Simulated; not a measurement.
# CH4BNOZn at 11 levels of theory: results, times and hardware

CH4BNOZn (SMILES [NH2][Zn][CH]1BO1) has 9 atoms, and is taken here as neutral and with spin multiplicity 1. A run at the CCSD(T)/def2-TZVPP level (244 basis functions) took 2.4 min, on 4 threads of an Arm Neoverse V2. Every run below took under five minutes.

Neighbour distances include: Zn–N 1.81 Å, Zn–C 1.92 Å, C–O 1.55 Å, B–O 1.33 Å. Single points, computed with an electronic-structure code. Hardware for each run: 4 threads of an Arm Neoverse V2.

| Method | Basis | Energy (hartree) | Correlation energy (hartree) | HOMO–LUMO gap (eV) | Dipole (D) | Wall time | Notes |
| --- | --- | --- | --- | --- | --- | --- | --- |
| LDA | def2-TZVPP (244 functions) | −1970.27931 | – | 4.02 | – | 1.1 s |  |
| revPBE-D4 | def2-TZVPP (244 functions) | −1974.64154 | – | 4.12 | – | 1.9 s |  |
| B97M-V | def2-TZVPP (244 functions) | −1974.42190 | – | 4.61 | – | 8.0 s |  |
| r²SCAN-D4 | def2-TZVPP (244 functions) | −1974.68032 | – | 4.70 | 1.94 | 4.2 s | also forces |
| HSE06-D4 | def2-TZVPP (244 functions) | −1974.31376 | – | 5.55 | – | 3.1 s |  |
| PBE0-D4 | def2-TZVPP (244 functions) | −1974.32580 | – | 6.33 | – | 2.9 s |  |
| r²SCAN0-D4 | def2-TZVPP (244 functions) | −1974.61195 | – | 6.73 | – | 4.6 s |  |
| B2PLYP | def2-TZVPP (244 functions) | −1974.36934 | – | – | – | 4.8 s | 13 frozen orbitals |
| MP2 | def2-QZVPP (448 functions) | −1973.40820 | −1.31270 | – | – | 16 s | 13 frozen orbitals |
| RPA@PBE | def2-TZVPP (244 functions) | −1973.73107 | −1.76863 | – | – | 4.4 s | 13 frozen orbitals |
| CCSD(T) | def2-TZVPP (244 functions) | −1973.28542 | −1.24109 | – | – | 2.4 min | 13 frozen orbitals |

At the same numerical settings on the same kind of machine, B2PLYP/def2-TZVPP took about 4.2 times as long as LDA/def2-TZVPP, RPA@PBE/def2-TZVPP about 3.8 times and CCSD(T)/def2-TZVPP about 130 times. No ratio to LDA/def2-TZVPP is drawn for r²SCAN-D4/def2-TZVPP or MP2/def2-QZVPP, since the runs differ in settings.

The CCSD(T)/def2-TZVPP run was launched with `dft run in.yaml --threads 4 --pin off --events-out ev --progress --plain --max-ram 10444MiB`.

Times are wall-clock times, each measured once on a shared host, where other jobs can slow it. The times of the program are those of a development build of December 2026. Unless noted, its times include a search for a lower state from other starts. The results hold for the settings shown, and need not be converged.
